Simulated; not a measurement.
What r²SCAN and CCSD(T) cost for GaSi2NH6Cl2

GaSi2NH6Cl2 (SMILES [Cl][GaH-]1[SiH2]N[SiH2][Cl+]1) has 12 atoms, and is taken here as neutral and with spin multiplicity 1. A run at the CCSD(T)/def2-SVP level (148 basis functions) finished in 50 s, on 2 threads of an Arm Neoverse V1. Every run below took under a minute.

Neighbour distances include: Ga–Cl 2.19 to 2.69 Å, Ga–Si 2.42 Å, Si–Cl 2.14 Å, Si–N 1.71 to 1.77 Å. Single points, computed with an electronic-structure code. Each one ran with 2 threads of an Arm Neoverse V1.

Method   Basis                       Energy (hartree)  Correlation energy (hartree)  Wall time  Notes
MP2      def2-TZVPP (331 functions)  −3479.36097       −1.06083                      21 s       30 frozen orbitals
CCSD(T)  def2-SVP (148 functions)    −3478.38229       −0.92177                      50 s       30 frozen orbitals

No cost ratio is given, since the runs differ in settings.

Another geometry was used too. Neighbour distances include: Ga–Cl 2.10 to 2.38 Å, Ga–Si 2.41 Å, Si–Cl 2.10 Å, Si–N 1.70 to 1.79 Å. Single point, run with an electronic-structure code. Settings: def2-SVP (148 functions); no search from other starts. r²SCAN-D4 took 4.8 s on 2 threads of an Arm Neoverse V1. Result: energy −3481.84213 hartree, HOMO–LUMO gap 5.20 eV.

The CCSD(T)/def2-SVP run was launched with:
    dft run input.yaml --threads 2 --pin off --max-ram 6090MiB --events-out events.jsonl --progress --plain --runs-dir runs

Times are wall-clock times, each measured once on a shared host, where other jobs can slow it. The program was a development build of December 2026, and later builds may differ in speed. Unless noted, its times include a search for a lower state from other starts. Results belong to these settings; their convergence is not shown here.
